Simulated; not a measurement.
# The cost of calculations on Ir4Rh

The system is a crystal of composition Ir4Rh. A run at the r²SCAN level (5 atoms, 18×18×18 k mesh) finished in 11 min, on 1 thread of an Arm Neoverse V1.

Cell: 5 atoms, space group R-3m, edges of 11.260 Å, angles of 13.9°, 14.40 Å³ per atom. Single points with forces and stress, run with an electronic-structure code. Settings: no spin polarisation. Each run used 1 thread of an Arm Neoverse V1.
- PBE (plane waves to 420 eV with PAW; 6×6×6 mesh): 5.5 s; no gap, pressure 0.2 GPa, largest force 0.063 eV/Å
- PBEsol (plane waves to 420 eV with PAW; 18×18×18 mesh; also bands on a path, DOS, Bader charges, populations and fields on a grid): 6.6 min; no gap, pressure −11.1 GPa, largest force 0.024 eV/Å
- r²SCAN (plane waves to 500 eV with PAW; 18×18×18 mesh; also bands on a path, DOS, Bader charges and populations): 11 min; no gap, pressure −7.1 GPa, largest force 0.027 eV/Å

No ratio to PBE is drawn for r²SCAN, since the runs differ in settings.

The r²SCAN run was launched with `dft run input.yaml --threads 1 --pin off --max-ram 3072MiB --backend cpu --events-out ev --progress --plain --runs-dir out`.

Each time is the wall time of a single run on a host shared with other jobs, which makes it rough. The times of the program are those of a development build of December 2026. Results belong to these settings; their convergence is not shown here.
